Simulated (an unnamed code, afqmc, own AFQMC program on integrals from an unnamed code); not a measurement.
The cost of calculations on NH2O

NH2O has 4 atoms, and is taken here as neutral and with spin multiplicity 4, which need not be its ground state. A run at the CCSDT(Q)/cc-pVTZ level (88 basis functions) needed 19 s in the unnamed code, on one NVIDIA H100 GPU and 2 threads of an AMD EPYC 7R13 (Zen 3).

Neighbour distances: O–H 0.96 to 1.20 Å. No bond of normal length joins H2O and N, which come within 1.36 Å. The geometry need not be a minimum. Single points, run with the unnamed code.

Method         Basis                       Energy (hartree)  Correlation energy (hartree)  Wall time  Hardware                                            Notes
PBE            cc-pVTZ (88 functions)      −130.88275        –                             2.0 s      1 thread, AMD EPYC 7R13 (Zen 3)                     unrestricted
r²SCAN         cc-pVTZ (88 functions)      −130.96869        –                             2.0 s      1 thread, AMD EPYC 7R13 (Zen 3)                     unrestricted
HF             cc-pVTZ (88 functions)      −130.39262        –                             0.43 s     1 thread, AMD EPYC 7R13 (Zen 3)                     unrestricted
B3LYP          cc-pVTZ (88 functions)      −131.03104        –                             1.6 s      1 thread, AMD EPYC 7R13 (Zen 3)                     unrestricted
PBE0           cc-pVTZ (88 functions)      −130.88309        –                             1.1 s      1 thread, AMD EPYC 7R13 (Zen 3)                     unrestricted
ωB97M-V        cc-pVTZ (88 functions)      −130.97756        –                             3.1 s      1 thread, AMD EPYC 7R13 (Zen 3)                     unrestricted
B2PLYP         cc-pVTZ (88 functions)      −130.93635        –                             2.4 s      1 thread, AMD EPYC 7R13 (Zen 3)                     2 frozen orbitals; unrestricted
MP2            6-31G (22 functions)        −130.47159        −0.17465                      0.18 s     1 thread, Arm Neoverse V2                           2 frozen orbitals; restricted open-shell
RPA@PBE        cc-pVTZ (88 functions)      −131.00098        −0.64408                      4.1 s      1 thread, AMD EPYC 7R13 (Zen 3)                     2 frozen orbitals; unrestricted
MRCISD+Q(5,5)  cc-pVDZ (38 functions)      −130.67154        –                             1.1 s      1 thread, Arm Neoverse V2                           frozen core; restricted open-shell
CCSD(T)        cc-pVTZ (88 functions)      −130.80196        −0.40934                      7.5 s      1 thread, AMD EPYC 7R13 (Zen 3)                     2 frozen orbitals; unrestricted
CCSD(T)        def2-QZVPP (174 functions)  −130.84212        −0.43645                      8.0 s      1 × NVIDIA H100 + 1 thread, AMD EPYC 7R13 (Zen 3)   2 frozen orbitals; unrestricted
CCSDT          6-31G (22 functions)        −130.49439        −0.18813                      3.3 s      1 thread, Arm Neoverse V2                           no frozen orbitals; unrestricted
CCSDT(Q)       cc-pVTZ (88 functions)      −130.80340        −0.41078                      19 s       1 × NVIDIA H100 + 2 threads, AMD EPYC 7R13 (Zen 3)  2 frozen orbitals; unrestricted

No ratio to PBE/cc-pVTZ is drawn for the higher levels, because of different hardware or settings or searches for a lower state. CCSDT(Q)/cc-pVTZ lies 1.44 millihartree below CCSD(T)/cc-pVTZ.

The geometry is the same as above. Single point, run with afqmc (an in-house AFQMC program). Settings: cc-pVTZ (88 functions); unrestricted; 13 correlated electrons; integrals made beforehand. AFQMC/CISD (phaseless, with the CISD trial state; statistical error 0.17 millihartree) result: energy −130.80268 hartree.

The CCSDT(Q)/cc-pVTZ run was launched with:
    dft run in.yaml --threads 2 --pin off --events-out ev --progress --plain --max-ram 16896MiB --backend cuda --devices 0, --max-vram 18GiB

Each time is the wall time of a single run on a host shared with other jobs, which makes it rough. Other jobs may have used the GPU too. The times of the unnamed code are those of a development build of December 2026. Unless noted, its times include a search for a lower state from other starts. Results belong to these settings; their convergence is not shown here.
